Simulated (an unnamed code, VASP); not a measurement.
# The cost of calculations on Rb3AsF6

The system is a crystal of composition Rb3AsF6. A relaxation of cell and atoms at the r²SCAN+rVV10 level (10 atoms, 4×4×4 k mesh) finished in 21 s in the unnamed code, on 4 threads of an Arm Neoverse V2.

Starting cell: 10 atoms, space group Fm-3m, edges of 6.578 Å, angles of 60°, 20.12 Å³ per atom. Relaxation of cell and atoms, computed with the unnamed code. Settings: plane waves to 500 eV with PAW; a 4×4×4 k mesh; no spin polarisation. r²SCAN+rVV10 took 21 s on 4 threads of an Arm Neoverse V2. Result: relaxed volume 19.79 Å³/atom, gap 4.49 eV.

The cell is the same as at the start above. Single point with forces and stress, computed with VASP 6.6.1. Settings: plane waves to 600 eV with PAW (As, F, Rb_sv); a 4×4×4 k mesh; no spin polarisation; PBEsol. Result: gap 4.06 eV, pressure −0.1 GPa, largest force 0.018 eV/Å.

The r²SCAN+rVV10 run was launched with `dft run input.yaml --threads 4 --pin off --max-ram 4608MiB --backend cpu --events-out ev --progress --plain --runs-dir out`.

Each time is the wall time of a single run on a host shared with other jobs, which makes it rough. The unnamed code was a development build of December 2026, and later builds may differ in speed. Gaps are read on the k mesh, which can miss the band edges. Results belong to these settings; their convergence is not shown here.
